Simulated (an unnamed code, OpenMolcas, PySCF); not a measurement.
Timings for SiH3Cl: PBE, full CI and more

SiH3Cl has 5 atoms, and is taken here with a charge of +1 and with spin multiplicity 2. A run at the full CI/STO-3G level (21 basis functions) took 1.5 s in the unnamed code, on 1 thread of an AMD EPYC 9R14 (Zen 4).

Neighbour distances: Si–Cl 2.01 Å, Si–H 1.46 Å. Single points, run with the unnamed code. Settings: STO-3G (21 functions); unrestricted. Each one ran with 1 thread of an AMD EPYC 9R14 (Zen 4).

Method    Energy (hartree)  Correlation energy (hartree)  Wall time  Notes
BLYP      −742.70360        –                             4.2 s
PBE       −742.42189        –                             6.6 s
r²SCAN    −742.75972        –                             13 s
HF        −741.62445        –                             0.30 s
B3LYP     −742.78981        –                             5.1 s
HSE06     −742.51962        –                             6.6 s
PBE0      −742.53324        –                             6.9 s
B2PLYP    −742.47835        –                             3.9 s      10 frozen orbitals
MP2       −741.66782        −0.04337                      0.46 s     10 frozen orbitals
CCSD(T)   −741.69169        −0.06724                      0.61 s     10 frozen orbitals
CCSDT     −741.69216        −0.06771                      0.89 s     10 frozen orbitals
CCSDT(Q)  −741.69218        −0.06773                      1.0 s      10 frozen orbitals
CCSDTQ    −741.69219        −0.06774                      28 s       10 frozen orbitals
full CI   −741.69219        –                             1.5 s      10 frozen orbitals

No ratio to PBE is drawn for the higher levels, because of different settings or searches for a lower state. CCSDTQ lies 0.50 millihartree below CCSD(T).

The geometry is the same as above. Single points, run with PySCF 2.14.0. Settings: STO-3G (21 functions). Each run used 1 thread of an Arm Neoverse V1.

Method   Energy (hartree)  Correlation energy (hartree)  Notes
r²SCAN   −742.75961        –                             unrestricted
PBE0     −742.53315        –                             unrestricted
B2PLYP   −742.47835        –                             10 frozen orbitals; unrestricted
MP2      −741.66782        −0.04337                      10 frozen orbitals; unrestricted
CISD     −741.68846        −0.06401                      10 frozen orbitals; unrestricted
CCSD(T)  −741.69166        −0.06796                      10 frozen orbitals; restricted open-shell
CCSDT    −741.69216        −0.06771                      10 frozen orbitals; unrestricted

Another geometry was used too. Neighbour distances: Si–Cl 2.05 Å, Si–H 1.48 Å. Single points, computed with OpenMolcas 26.06. Settings: STO-3G (21 functions). Hardware for each run: 1 thread of an Arm Neoverse V2.

Method   Energy (hartree)  Notes
PBE      −742.42709        unrestricted
r²SCAN   −742.76414        unrestricted
HF       −741.62861        unrestricted
PBE0     −742.53727        unrestricted
CCSD(T)  −741.70181        10 frozen orbitals; restricted open-shell

The full CI run was launched with:
    dft run in.yaml --threads 1 --pin off --max-ram 2610MiB --events-out events.jsonl --progress --plain --runs-dir runs

Each time is the wall time of a single run on a shared host, where other jobs can slow it. The unnamed code was a development build of December 2026, and later builds may differ in speed. Unless noted, its times include a search for a lower state from other starts. Results belong to these settings; their convergence is not shown here.
